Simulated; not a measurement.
# BSi2HCl at 3 levels of theory: results, times and hardware

BSi2HCl (SMILES [Si]#[Si]BCl) has 5 atoms, and is taken here as neutral and with spin multiplicity 2. A run at the CCSD(T)/def2-SVP level (73 basis functions) needed 22 s, on 1 thread of an Intel Xeon Platinum 8259CL (Cascade Lake). Every run below took under five minutes.

Neighbour distances: Si–Si 2.19 Å, B–Cl 1.76 Å, B–Si 1.96 Å, B–H 1.22 Å. Single points, run with an electronic-structure code. Settings: unrestricted. Hardware for each run: 1 thread of an Intel Xeon Platinum 8259CL (Cascade Lake).
- MP2 (def2-TZVPP, 171 functions; 16 frozen orbitals): 72 s; energy −1063.04096 hartree, correlation energy −0.45601 hartree
- CCSD(T) (def2-SVP, 73 functions; 16 frozen orbitals): 22 s; energy −1062.62829 hartree, correlation energy −0.42564 hartree

No cost ratio is given, since the runs differ in settings. ⟨S²⟩ of the unrestricted determinant reaches 1.37, against 0.75 for a pure spin state. The T1 diagnostic reaches 0.070, so coupled cluster is less dependable here than usual.

Another geometry was used too. Neighbour distances: Si–Si 2.17 Å, B–Cl 1.80 Å, B–Si 1.89 Å, B–H 1.18 Å. Single point, computed with an electronic-structure code. Settings: def2-SVP (73 functions); unrestricted; no search from other starts. r²SCAN-D4 took 4.5 s on 1 thread of an Intel Xeon Platinum 8259CL (Cascade Lake). Result: energy −1064.10906 hartree.

The CCSD(T)/def2-SVP run was launched with `dft run input.yaml --threads 1 --pin off --max-ram 2610MiB --events-out events.jsonl --progress --plain --runs-dir runs`.

Each time is the wall time of a single run on a host shared with other jobs, which makes it rough. The times of the program are those of a development build of December 2026. Unless noted, its times include a search for a lower state from other starts. Results belong to these settings; their convergence is not shown here.
